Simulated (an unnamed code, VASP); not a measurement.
# Timings for HfTa: PBE and r²SCAN

The system is a crystal of composition HfTa. A relaxation of cell and atoms at the r²SCAN level (2 atoms, 12×12×12 k mesh) finished in 6.2 min in VASP, with 1 MPI rank on an AMD EPYC 7R13 (Zen 3).

Starting cell: 2 atoms, space group Pm-3m, edges of 3.418 Å, angles of 90°, 19.96 Å³ per atom. Relaxation of cell and atoms, computed with VASP 6.6.1. Settings: plane waves to 550 eV with PAW (Hf_pv, Ta_pv); a 12×12×12 k mesh; no spin polarisation. r²SCAN took 6.2 min with 1 MPI rank on an AMD EPYC 7R13 (Zen 3). Result: relaxed volume 19.84 Å³/atom, no gap.

The time of r²SCAN includes a first relaxation with PBE, which took 46 s. A busy host probably lengthened the run of r²SCAN.

Starting cell: 2 atoms, edges of 3.894 Å, angles of 60.9°, 21.27 Å³ per atom. Relaxation of cell and atoms, computed with the unnamed code. Settings: plane waves to 420 eV with PAW; a 6×6×6 k mesh; no spin polarisation; PBE. Result: relaxed volume 20.12 Å³/atom, no gap.

Each step of the r²SCAN run was launched with `mpirun -np 1 vasp_std > vasp.out`.

Each time is the wall time of a single run on a shared host, where other jobs can slow it. Results belong to these settings; their convergence is not shown here.
